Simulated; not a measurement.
# Timings for Cd9S9: PBE, HSE06 and more

The system is a slab of composition Cd9S9. A run at the HSE06 level (18 atoms, 6×4×1 k mesh) finished in 17 min, on 4 threads of an Arm Neoverse V1.

Cell: 18 atoms, edges of 4.191, 5.927 and 30.764 Å, angles of 90°. Single points with fields on a grid, run with an electronic-structure code. Settings: plane waves to 420 eV with PAW (an earlier set); no spin polarisation. Each one ran with 4 threads of an Arm Neoverse V1.

| Method | k mesh | Gap (eV) | Largest force (eV/Å) | Wall time | Notes |
| --- | --- | --- | --- | --- | --- |
| PBE | 10×8×1 | 1.33 | 0.006 | 2.5 min | also forces |
| HSE06 | 6×4×1 | 2.28 | – | 17 min |  |

No ratio is drawn from the two times, since the runs differ in settings.

Another structure of this composition, at the start: 18 atoms, edges of 4.138, 5.852 and 30.552 Å, angles of 90°. Relaxation of the atoms, run with an electronic-structure code. Settings: plane waves to 500 eV with PAW (an earlier set); a 5×4×1 k mesh; no spin polarisation. r²SCAN+rVV10 took 7.5 min on 4 threads of an Intel Xeon Platinum 8259CL (Cascade Lake). Result: gap 1.74 eV.

The HSE06 run was launched with `dft run input.yaml --threads 4 --pin off --max-ram 12288MiB --backend cpu --events-out ev --progress --plain --runs-dir out`.

Each time is the wall time of a single run on a shared host, where other jobs can slow it. The times of the program are those of a development build of December 2026. Gaps lie between the cell's highest filled and lowest empty level on the k mesh. The results hold for the settings shown, and need not be converged.
